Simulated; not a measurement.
# What HF and r²SCAN cost for CHMg2Te

CHMg2Te (SMILES [C][Te]1[Mg][MgH]1) has 5 atoms, and is taken here as neutral and with spin multiplicity 2. A run at the r²SCAN-D4/def2-SVP level (81 basis functions) finished in 5.1 s, on 1 thread of an Intel Xeon 6975P-C (Granite Rapids). Every run below took under ten seconds.

Neighbour distances: Mg–Te 2.71 to 3.00 Å, C–Te 1.95 Å, Mg–Mg 2.68 Å, Mg–H 1.74 Å. Single points, run with an electronic-structure code. Settings: unrestricted. Each run used 1 thread of an Intel Xeon 6975P-C (Granite Rapids).
- r²SCAN-D4 (def2-SVP, 81 functions; no search from other starts; core potential): 5.1 s; energy −706.55965 hartree
- HF (STO-3G, 51 functions): 5.1 s; energy −6979.11728 hartree

No cost ratio is given, since the runs differ in settings. ⟨S²⟩ of the unrestricted determinant reaches 0.99, against 0.75 for a pure spin state.

The r²SCAN-D4/def2-SVP run was launched with `dft run input.yaml --threads 1 --pin off --max-ram 2610MiB --events-out events.jsonl --progress --plain --runs-dir runs`.

Times are wall-clock times, each measured once on a host shared with other jobs, which makes it rough. The times of the program are those of a development build of December 2026. Unless noted, its times include a search for a lower state from other starts. The results hold for the settings shown, and need not be converged.
